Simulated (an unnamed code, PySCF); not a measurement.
How long does CCSD(T) take for CH5S?

CH5S (SMILES C[SH2+]) has 7 atoms, and is taken here with a charge of +1 and with spin multiplicity 1. A run at the CCSD(T)/def2-QZVPP level (271 basis functions) took 71 s in the unnamed code, on 4 threads of an Intel Xeon at 2.5 GHz (Skylake/Cascade Lake).

Neighbour distances: C–S 1.81 Å, S–H 1.35 Å, C–H 1.09 Å. Single points, computed with the unnamed code. Each one ran with 4 threads of an Intel Xeon at 2.5 GHz (Skylake/Cascade Lake).

Method     Basis                       Energy (hartree)  Correlation energy (hartree)  Wall time  Notes
LDA        def2-TZVPP                  −437.25084        –                             0.81 s
PBE-D4     def2-TZVPP                  −438.80384        –                             1.2 s
r²SCAN-D4  def2-TZVPP                  −438.98035        –                             2.3 s
B3LYP-D4   def2-TZVPP                  −439.06279        –                             1.7 s
PBE0-D4    def2-SVP (57 functions)     −438.65707        –                             0.62 s
ωB97M-V    def2-TZVPP                  −438.97531        –                             3.4 s
B2PLYP     def2-TZVPP                  −438.86470        –                             2.4 s      6 frozen orbitals
CCSD(T)    def2-TZVPP                  −438.47172        −0.40970                      6.6 s      6 frozen orbitals
CCSD(T)    def2-QZVPP (271 functions)  −438.50881        −0.43310                      71 s       6 frozen orbitals

With matching settings and hardware, ωB97M-V/def2-TZVPP took about 2.8 times as long as PBE-D4/def2-TZVPP, B2PLYP/def2-TZVPP about 1.9 times and CCSD(T)/def2-TZVPP about 5.3 times. No ratio to PBE-D4/def2-TZVPP is drawn for PBE0-D4/def2-SVP or CCSD(T)/def2-QZVPP, since the runs differ in settings.

Another geometry was used too. Neighbour distances: C–S 1.81 Å, S–H 1.36 Å, C–H 1.10 Å. Single points, run with PySCF 2.14.0 (with in-house routines). Hardware for each run: 1 thread of an Arm Neoverse V2.

Method   Basis                         Energy (hartree)  Correlation energy (hartree)  HOMO–LUMO gap (eV)  Notes
HF       ma-def2-TZVP (106 functions)  −438.05937        –                             16.11               density fitting
M06-2X   def2-TZVP (98 functions)      −438.98335        –                             12.21               density fitting
MP2      ma-def2-TZVP (106 functions)  −438.40118        −0.34178                      –                   6 frozen orbitals
CCSD(T)  ma-def2-TZVP (106 functions)  −438.45513        −0.39573                      –                   6 frozen orbitals

No ratio to HF/ma-def2-TZVP is drawn for M06-2X/def2-TZVP, MP2/ma-def2-TZVP or CCSD(T)/ma-def2-TZVP, since the runs differ in settings. MP2/ma-def2-TZVP gives 86 % of the correlation energy of CCSD(T)/ma-def2-TZVP.

The CCSD(T)/def2-QZVPP run was launched with:
    dft run input.yaml --threads 4 --pin off --max-ram 10240MiB --backend cpu --events-out ev --progress --plain --runs-dir out

Times are wall-clock times, each measured once on a host shared with other jobs, which makes it rough. The times of the unnamed code are those of a development build of December 2026. Unless noted, its times include a search for a lower state from other starts. Results belong to these settings; their convergence is not shown here.
